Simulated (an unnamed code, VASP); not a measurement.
Timings for Ba2Mg: r²SCAN

The system is a crystal of composition Ba2Mg. A relaxation of cell and atoms at the r²SCAN level (3 atoms, 14×14×14 k mesh) needed 11 min in the unnamed code, on 1 thread of an Arm Neoverse V1.

Starting cell: 3 atoms, space group I4/mmm, edges of 8.255 Å, angles of 150°, 150° and 43°, 46.85 Å³ per atom. Relaxation of cell and atoms, run with the unnamed code. Further output: fields on a grid. Settings: plane waves to 500 eV with PAW; a 14×14×14 k mesh; no spin polarisation. r²SCAN took 11 min on 1 thread of an Arm Neoverse V1. Result: relaxed volume 50.66 Å³/atom, no gap.

Another cell: 3 atoms, space group I4/mmm, edges of 7.956 Å, angles of 149.5°, 149.5° and 43.7°, 43.17 Å³ per atom. Single point with forces and stress, run with VASP 6.6.1. Settings: plane waves to 600 eV with PAW (Ba_sv, Mg); a 6×6×6 k mesh; no spin polarisation; PBEsol. Result: no gap, pressure 1.5 GPa, largest force 0.409 eV/Å.

The r²SCAN run was launched with:
    dft run input.yaml --threads 1 --pin off --max-ram 2560MiB --backend cpu --events-out ev --progress --plain --runs-dir out

Times are wall-clock times, each measured once on a shared host, where other jobs can slow it. The unnamed code was a development build of December 2026, and later builds may differ in speed. The results hold for the settings shown, and need not be converged.
